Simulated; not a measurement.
The cost of calculations on C5H3NOSe

C5H3NOSe (SMILES N#Cc1cc[se]c1O) has 11 atoms, and is taken here as neutral and with spin multiplicity 1. A run at the CCSD(T)/def2-SVP level (145 basis functions) finished in 1.8 min, on 2 threads of an Intel Xeon at 2.5 GHz (Skylake/Cascade Lake).

Neighbour distances include: C–Se 1.86 to 1.87 Å, C–O 1.33 Å, C–N 1.16 Å, C–C 1.36 to 1.44 Å. Single points, run with an electronic-structure code. Hardware for each run: 2 threads of an Intel Xeon at 2.5 GHz (Skylake/Cascade Lake).

Method   Basis                       Energy (hartree)  Correlation energy (hartree)  Wall time  Notes
MP2      def2-TZVPP (307 functions)  −2721.79149       −1.46837                      45 s       16 frozen orbitals
CCSD(T)  def2-SVP (145 functions)    −2720.93635       −1.28267                      1.8 min    16 frozen orbitals

No cost ratio is given, since the runs differ in settings.

Another geometry was used too. Neighbour distances include: C–Se 1.86 to 1.87 Å, C–O 1.34 Å, C–N 1.15 Å, C–C 1.35 to 1.43 Å. Single point, run with an electronic-structure code. Settings: def2-SVP (145 functions); no search from other starts. r²SCAN-D4 took 6.3 s on 2 threads of an Intel Xeon at 2.5 GHz (Skylake/Cascade Lake). Result: energy −2723.11355 hartree, HOMO–LUMO gap 4.13 eV.

The CCSD(T)/def2-SVP run was launched with:
    dft run input.yaml --threads 2 --pin off --max-ram 5220MiB --events-out events.jsonl --progress --plain --runs-dir runs

Each time is the wall time of a single run on a shared host, where other jobs can slow it. The times of the program are those of a development build of December 2026. Unless noted, its times include a search for a lower state from other starts. Results belong to these settings; their convergence is not shown here.
